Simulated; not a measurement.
# HfO2 at 3 levels of theory: results, times and hardware

The system is a periodic cell of composition HfO2. A run at the HSE06 level (96 atoms, 1×1×1 k mesh) needed 89 s, on one NVIDIA H100 GPU and 4 threads of an AMD EPYC 7R13 (Zen 3).

Cell: 96 atoms, space group P1, edges of 10.192, 10.353 and 10.541 Å, angles of 90°, 99.6° and 90°, 11.42 Å³ per atom. Single points with forces, populations and analysis of states, run with an electronic-structure code. Settings: a 1×1×1 k mesh; no spin polarisation. Each run used one NVIDIA H100 GPU and 4 threads of an AMD EPYC 7R13 (Zen 3).
- PBEsol (plane waves to 420 eV with PAW; also stress and fields on a grid): 7.1 s; gap 2.74 eV, largest force 9.953 eV/Å
- r²SCAN (plane waves to 500 eV with PAW): 12 s; gap 3.19 eV, largest force 10.202 eV/Å
- HSE06 (plane waves to 420 eV with PAW; also fields on a grid): 89 s; gap 4.24 eV, largest force 10.423 eV/Å

No ratio to PBEsol is drawn for r²SCAN or HSE06, since the runs differ in settings. From PBEsol to HSE06 the gap goes from 2.74 to 4.24 eV. The forces show that the atoms are well away from equilibrium.

The HSE06 run was launched with `dft run in.yaml --threads 4 --pin off --max-ram 42750MiB --runs-dir r --events-out ev --progress --plain --backend cuda --devices 0, --max-vram 37GiB`.

Times are wall-clock times, each measured once on a shared host, where other jobs can slow it. Other jobs may have used the GPU too. The times of the program are those of a development build of December 2026. Gaps are read on the k mesh, which can miss the band edges. The results hold for the settings shown, and need not be converged.
